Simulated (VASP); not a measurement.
# What PBE and r²SCAN cost for Ti6B11

The system is a supercell of composition Ti6B11. A run at the r²SCAN level (17 atoms, 4×4×3 k mesh) needed 11 min in VASP, with 1 MPI rank on an AMD EPYC (Zen 5).

Cell: 17 atoms, edges of 5.251, 5.251 and 6.448 Å, angles of 90°, 90° and 120°, 9.06 Å³ per atom. Single points with forces and stress, run with VASP 6.6.1. Settings: no spin polarisation. Each one ran with 1 MPI rank on an AMD EPYC (Zen 5).
- PBE (plane waves to 420 eV with PAW (B, Ti_sv); 7×7×5 mesh): 16 min; no gap, pressure −0.6 GPa, largest force 0.172 eV/Å
- r²SCAN (plane waves to 460 eV with PAW (B, Ti_sv); 4×4×3 mesh; also fields on a grid): 11 min; no gap, pressure −0.7 GPa, largest force 0.077 eV/Å

No ratio is drawn from the two times, since the runs differ in settings. The time of r²SCAN includes a first step with PBE, which took 3.7 min.

Each step of the r²SCAN run was launched with `mpirun -np 1 vasp_std > vasp.out`.

Each time is the wall time of a single run on a host shared with other jobs, which makes it rough. Results belong to these settings; their convergence is not shown here.
